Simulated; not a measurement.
# The cost of calculations on C2H22Si8

C2H22Si8 has 32 atoms, and is taken here with a charge of −1 and with spin multiplicity 2. A run at the B3LYP-D4/def2-SVP level (282 basis functions) finished in 47 s, on 6 threads of an Intel Xeon at 2.5 GHz, building on an earlier run. Every run below took under five minutes.

Neighbour distances: Si–Si 2.35 to 2.36 Å, Si–C 1.90 Å, Si–H 1.51 Å, C–H 1.11 Å. Single points, run with an electronic-structure code. Settings: def2-SVP (282 functions); unrestricted; no search from other starts. Each one ran with 6 threads of an Intel Xeon at 2.5 GHz.

| Method | Energy (hartree) | Wall time | Notes |
| --- | --- | --- | --- |
| PBE-D4 | −2403.28778 | 44 s | started from an earlier run |
| B3LYP-D4 | −2404.82039 | 47 s | started from an earlier run |
| PBE0-D4 | −2403.54947 | 68 s |  |

No ratio to PBE-D4 is drawn for B3LYP-D4 or PBE0-D4, because of different settings or a start from an earlier run. The highest filled level lies above zero in at least one run, where the extra charge is then held only by the finite basis.

The B3LYP-D4 run was launched with `dft run in.yaml --threads 6 --pin off --events-out ev --progress --plain --max-ram 7833MiB`.

Times are wall-clock times, each measured once on a shared host, where other jobs can slow it. The times of the program are those of a development build of December 2026. The results hold for the settings shown, and need not be converged.
